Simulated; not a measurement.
# What r²SCAN and CCSD(T) cost for C3H7AlCl2

C3H7AlCl2 (SMILES CC[CH2][Al]([Cl])[Cl]) has 13 atoms, and is taken here as neutral and with spin multiplicity 1. A run at the CCSD(T)/def2-SVP level (131 basis functions) needed 24 s, on 2 threads of an Arm Neoverse V1. Every run below took under a minute.

Neighbour distances: Al–Cl 2.10 Å, Al–C 1.94 Å, C–C 1.52 to 1.53 Å, C–H 1.10 to 1.11 Å. Single points, run with an electronic-structure code. Each one ran with 2 threads of an Arm Neoverse V1.

| Method | Basis | Energy (hartree) | Correlation energy (hartree) | HOMO–LUMO gap (eV) | Dipole (D) | Wall time | Notes |
| --- | --- | --- | --- | --- | --- | --- | --- |
| PBE0 | def2-SVPD (194 functions) | −1280.52696 | – | 7.40 | 2.57 | 9.6 s | also forces |
| MP2 | def2-TZVPP (317 functions) | −1279.81149 | −0.97605 | – | – | 13 s | 18 frozen orbitals |
| CCSD(T) | def2-SVP (131 functions) | −1279.15500 | −0.84465 | – | – | 24 s | 18 frozen orbitals |

No ratio to PBE0/def2-SVPD is drawn for MP2/def2-TZVPP or CCSD(T)/def2-SVP, since the runs differ in settings.

Another geometry was used too. Neighbour distances: Al–Cl 2.04 Å, Al–C 2.01 Å, C–C 1.52 to 1.53 Å, C–H 1.09 to 1.10 Å. Single point, computed with an electronic-structure code. Settings: def2-SVP (131 functions); no search from other starts. r²SCAN-D4 took 3.3 s on 2 threads of an Arm Neoverse V1. Result: energy −1280.90691 hartree, HOMO–LUMO gap 5.95 eV.

The CCSD(T)/def2-SVP run was launched with `dft run input.yaml --threads 2 --pin off --max-ram 6090MiB --events-out events.jsonl --progress --plain --runs-dir runs`.

Each time is the wall time of a single run on a host shared with other jobs, which makes it rough. The program was a development build of December 2026, and later builds may differ in speed. Unless noted, its times include a search for a lower state from other starts. The results hold for the settings shown, and need not be converged.
